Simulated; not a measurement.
# The cost of calculations on BSiH7SeO

BSiH7SeO (SMILES [BH3-][SeH+]O[SiH3]) has 11 atoms, and is taken here as neutral and with spin multiplicity 1. A run at the r²SCAN-D4/def2-SVP level (113 basis functions) finished in 2.1 s, on 2 threads of an Arm Neoverse V1. Every run below took under ten seconds.

Neighbour distances include: Se–O 1.80 Å, B–Se 2.04 Å, Si–O 1.65 Å, Se–H 1.47 Å. Single points, run with an electronic-structure code. Each one ran with 2 threads of an Arm Neoverse V1.
- r²SCAN-D4 (def2-SVP, 113 functions; no search from other starts): 2.1 s; energy −2794.73948 hartree
- HF (STO-3G, 44 functions): 0.24 s; energy −2761.39565 hartree

No cost ratio is given, since the runs differ in settings.

The r²SCAN-D4/def2-SVP run was launched with `dft run input.yaml --threads 2 --pin off --max-ram 4350MiB --events-out events.jsonl --progress --plain --runs-dir runs`.

Times are wall-clock times, each measured once on a host shared with other jobs, which makes it rough. The program was a development build of December 2026, and later builds may differ in speed. Unless noted, its times include a search for a lower state from other starts. Results belong to these settings; their convergence is not shown here.
